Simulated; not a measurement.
The cost of calculations on Ti4Al2

Ti4Al2 has 6 atoms, and is taken here as neutral and with spin multiplicity 1. A run at the PBE0-D4/def2-TZVP level (254 basis functions) needed 23 s, on 4 threads of an Arm Neoverse V2, building on an earlier run.

Neighbour distances: Ti–Ti 2.28 to 3.70 Å, Ti–Al 2.56 to 2.73 Å, Al–Al 2.63 Å. Single points, run with an electronic-structure code. Settings: def2-TZVP (254 functions); no search from other starts; started from an earlier run. Hardware for each run: 4 threads of an Arm Neoverse V2.

Method      Energy (hartree)  HOMO–LUMO gap (eV)  Dipole (D)  Wall time  Notes
PBE-D4      −3881.48380       0.19                2.28        8.5 s      also forces
r²SCAN-D4   −3882.37482       0.31                –           18 s
LC-ωPBE     −3881.42877       5.41                –           36 s
PBE0-D4     −3881.46082       1.62                –           23 s
r²SCAN0-D4  −3882.15103       1.70                –           41 s

No ratio to PBE-D4 is drawn for the higher levels, since the runs differ in settings.

The PBE0-D4 run was launched with:
    dft run in.yaml --threads 4 --pin off --events-out ev --progress --plain --max-ram 4787MiB

Times are wall-clock times, each measured once on a host shared with other jobs, which makes it rough. The program was a development build of December 2026, and later builds may differ in speed. Results belong to these settings; their convergence is not shown here.
